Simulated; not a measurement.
BSiH4Cl: results and run times by method

BSiH4Cl (SMILES [SiH2+][BH2-]Cl) has 7 atoms, and is taken here as neutral and with spin multiplicity 1. A run at the r²SCAN-D4/def2-SVP level (70 basis functions) needed 2.0 s, on 1 thread of an Arm Neoverse V1. Every run below took under ten seconds.

Neighbour distances: B–Cl 1.93 Å, B–Si 1.95 Å, Si–H 1.47 to 1.48 Å, B–H 1.19 Å. Single points, computed with an electronic-structure code. Each run used 1 thread of an Arm Neoverse V1.

Method     Basis                    Energy (hartree)  Wall time  Notes
r²SCAN-D4  def2-SVP (70 functions)  −776.56505        2.0 s      no search from other starts
HF         STO-3G (27 functions)    −766.84941        0.14 s

No cost ratio is given, since the runs differ in settings.

The r²SCAN-D4/def2-SVP run was launched with:
    dft run input.yaml --threads 1 --pin off --max-ram 2610MiB --events-out events.jsonl --progress --plain --runs-dir runs

Times are wall-clock times, each measured once on a shared host, where other jobs can slow it. The times of the program are those of a development build of December 2026. Unless noted, its times include a search for a lower state from other starts. The results hold for the settings shown, and need not be converged.
